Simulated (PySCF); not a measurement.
# C9H14N2O4S at 3 levels of theory: results, times and hardware

C9H14N2O4S (SMILES CCOC(=O)NC(=O)C(=S)N1CCOCC1) has 30 atoms, and is taken here as neutral and with spin multiplicity 1. An NMR calculation at the B3LYP/pcSseg-1 level (349 basis functions) needed 3.3 min in PySCF, on 1 thread of an Intel Xeon at 2.3 GHz.

Neighbour distances include: C–S 1.66 Å, C–O 1.19 to 1.43 Å, C–N 1.33 to 1.45 Å, C–C 1.52 to 1.54 Å. NMR calculations, computed with PySCF 2.14.0 (with in-house routines). Settings: pcSseg-1 (349 functions); density fitting. Hardware for each run: 1 thread of an Intel Xeon at 2.3 GHz.
- PBE: 4.6 min; mean C shielding 89.3 ppm, mean H shielding 27.42 ppm, HOMO–LUMO gap 2.28 eV
- B3LYP: 3.3 min; mean C shielding 86.7 ppm, mean H shielding 27.69 ppm, HOMO–LUMO gap 3.87 eV
- PBE0 (also fields on a grid): 3.9 min; mean C shielding 93.1 ppm, mean H shielding 27.58 ppm, HOMO–LUMO gap 4.30 eV

With matching settings and hardware, B3LYP took about 0.73 times as long as PBE. A ratio under one can come from fewer iterations or a quieter host. No ratio to PBE is drawn for PBE0, since the runs differ in settings.

Times are wall-clock times, each measured once on a host shared with other jobs, which makes it rough. The results hold for the settings shown, and need not be converged.
